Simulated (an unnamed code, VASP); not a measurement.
# Timings for GaAlAs2: PBEsol, HSE06 and more

The system is a crystal of composition GaAlAs2. A run at the HSE06 level (16 atoms, 2×2×2 k mesh) needed 12 min in VASP, on one NVIDIA H100 GPU and 4 MPI ranks on an AMD EPYC 7R13 (Zen 3).

Cell: 16 atoms, space group Ima2, edges of 8.015, 8.016 and 8.016 Å, angles of 60°, 22.76 Å³ per atom. Single points with forces and stress, computed with VASP 6.6.1. Settings: no spin polarisation.
- PBEsol (plane waves to 500 eV with PAW (Al, As, Ga_d); 4×4×4 mesh): 8.4 min with 1 MPI rank on an Intel Xeon; gap 0.90 eV, pressure 0.2 GPa, largest force 0.008 eV/Å
- r²SCAN (plane waves to 550 eV with PAW (Al, As, Ga_d); 4×4×4 mesh): 49 min with 1 MPI rank on an AMD EPYC (Zen 5); gap 1.42 eV, pressure 0.2 GPa, largest force 0.052 eV/Å
- HSE06 (plane waves to 400 eV with PAW (Al, As, Ga_d); 2×2×2 mesh; PRECFOCK = Fast): 12 min on one NVIDIA H100 GPU and 4 MPI ranks on an AMD EPYC 7R13 (Zen 3); gap 1.85 eV, pressure 0.6 GPa, largest force 0.074 eV/Å

No ratio to PBEsol is drawn for r²SCAN or HSE06, since the runs differ in hardware and settings. The times of r²SCAN and HSE06 include a first step with PBE, which took 10 min and 1.9 min. A busy host probably lengthened the run of HSE06.

The cell is the same as above. Single points with bands on a path, run with the unnamed code. Settings: no spin polarisation. Each one ran with 4 threads of an Intel Xeon 6975P-C (Granite Rapids).
- PBEsol (plane waves to 420 eV with PAW; 2×2×2 mesh; also forces and stress): gap 0.88 eV, pressure 0.3 GPa, largest force 0.027 eV/Å
- r²SCAN (plane waves to 500 eV with PAW; 4×4×4 mesh; also forces, stress and fields on a grid): gap 1.44 eV, pressure 0.2 GPa, largest force 0.034 eV/Å
- HSE06 (plane waves to 420 eV with PAW; 2×2×2 mesh): gap 1.86 eV

No ratio to PBEsol is drawn for r²SCAN or HSE06, since the runs differ in settings. The gap is 0.98 eV wider with HSE06 than with PBEsol.

Each step of the HSE06 (VASP) run was launched with `mpirun -np 4 vasp_std > vasp.out`.

Times are wall-clock times, each measured once on a shared host, where other jobs can slow it. Other jobs may have used the GPU too. Gaps are read on the k mesh, which can miss the band edges. Results belong to these settings; their convergence is not shown here.
